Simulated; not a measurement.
# The cost of calculations on In11Ga5As16

The system is a periodic cell of composition In11Ga5As16. A run at the HSE06 level (64 atoms, 1×1×1 k mesh) took 1.9 min, on one NVIDIA H100 GPU and 4 threads of an AMD EPYC 7R13 (Zen 3). Every run below took under five minutes.

Cell: 64 atoms, space group P1, edges of 11.903 Å, angles of 90°, 26.35 Å³ per atom. Single point with forces, populations and analysis of states, run with an electronic-structure code. Settings: plane waves to 420 eV with PAW; a 1×1×1 k mesh; no spin polarisation. HSE06 took 1.9 min on one NVIDIA H100 GPU and 4 threads of an AMD EPYC 7R13 (Zen 3). Result: gap 0.66 eV, largest force 0.089 eV/Å.

Starting cell: 64 atoms, space group P1, edges of 11.910 Å, angles of 90°, 26.40 Å³ per atom. Relaxation of the atoms and part of the cell, computed with an electronic-structure code. Further output: populations. Settings: plane waves to 420 eV with PAW; a 1×1×1 shifted k mesh; no spin polarisation; symmetry off. PBEsol took 33 s on one NVIDIA H100 GPU and 4 threads of an AMD EPYC 7R13 (Zen 3). Result: relaxed volume 26.35 Å³/atom, gap 1.04 eV.

A busy host probably lengthened the run of PBEsol.

The HSE06 run was launched with `dft run in.yaml --threads 4 --pin off --max-ram 61750MiB --runs-dir r --events-out ev --progress --plain --backend cuda --devices 0, --max-vram 37GiB`.

Each time is the wall time of a single run on a host shared with other jobs, which makes it rough. Other jobs may have used the GPU too. The times of the program are those of a development build of December 2026. Gaps are read on the k mesh, which can miss the band edges. The results hold for the settings shown, and need not be converged.
